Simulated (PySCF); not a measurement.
# C5H7BrFN: results and run times by method

C5H7BrFN (SMILES [H]N=C(C)CC(F)=CBr) has 15 atoms, and is taken here as neutral and with spin multiplicity 1. An NMR calculation at the PBE0/pcSseg-1 level (195 basis functions) finished in 25 s in PySCF, on 1 thread of an AMD EPYC 7B13 (Zen 3).

Neighbour distances include: C–Br 1.89 Å, C–F 1.34 Å, C–N 1.25 Å, C–C 1.33 to 1.52 Å. NMR calculations, run with PySCF 2.14.0 (with in-house routines). Settings: pcSseg-1 (195 functions); density fitting; continuum solvent, benzene. Each run used 1 thread of an AMD EPYC 7B13 (Zen 3).
- PBE0: 25 s; mean C shielding 79.0 ppm, mean H shielding 27.54 ppm, HOMO–LUMO gap 6.80 eV
- WP04: 26 s; mean C shielding 65.1 ppm, mean H shielding 27.92 ppm, HOMO–LUMO gap 5.77 eV

Each time is the wall time of a single run on a shared host, where other jobs can slow it. The results hold for the settings shown, and need not be converged.
